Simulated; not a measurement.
# The cost of calculations on C3H5BrO

C3H5BrO (SMILES O=CCCBr) has 10 atoms, and is taken here as neutral and with spin multiplicity 1. A run at the CCSD(T)/def2-TZVPP level (242 basis functions) needed 3.9 min, on 4 threads of an Arm Neoverse V1.

Neighbour distances: C–Br 1.95 Å, C–O 1.20 Å, C–C 1.51 Å, C–H 1.09 to 1.11 Å. Single points, run with an electronic-structure code. Hardware for each run: 4 threads of an Arm Neoverse V1.

| Method | Basis | Energy (hartree) | Correlation energy (hartree) | HOMO–LUMO gap (eV) | Dipole (D) | Wall time | Notes |
| --- | --- | --- | --- | --- | --- | --- | --- |
| PBE-D4 | def2-TZVPP (242 functions) | −2766.15792 | – | 3.86 | 3.26 | 7.5 s | also forces |
| r²SCAN-D4 | def2-TZVPP (242 functions) | −2766.65052 | – | 4.42 | 3.43 | 9.5 s | also forces |
| PBE0-D4 | def2-TZVPP (242 functions) | −2766.25817 | – | 6.64 | – | 11 s |  |
| ωB97M-V | def2-TZVPP (242 functions) | −2766.55097 | – | 11.32 | 3.44 | 17 s | also forces |
| ωB97X-V | def2-TZVPP (242 functions) | −2766.47963 | – | 11.50 | – | 16 s |  |
| B2PLYP | def2-TZVPP (242 functions) | −2766.23412 | – | – | – | 14 s | 13 frozen orbitals |
| MP2 | def2-QZVPP (467 functions) | −2765.29286 | −1.37324 | – | – | 31 s | 13 frozen orbitals |
| CCSD(T) | def2-TZVPP (242 functions) | −2764.93774 | −1.07619 | – | – | 3.9 min | 13 frozen orbitals |

On like hardware and at like settings, r²SCAN-D4/def2-TZVPP took about 1.3 times as long as PBE-D4/def2-TZVPP, and ωB97M-V/def2-TZVPP about 2.2 times. No ratio to PBE-D4/def2-TZVPP is drawn for the other higher levels, since the runs differ in settings.

The CCSD(T)/def2-TZVPP run was launched with `dft run in.yaml --threads 4 --pin off --events-out ev --progress --plain --max-ram 10444MiB`.

Each time is the wall time of a single run on a shared host, where other jobs can slow it. The program was a development build of December 2026, and later builds may differ in speed. Unless noted, its times include a search for a lower state from other starts. Results belong to these settings; their convergence is not shown here.
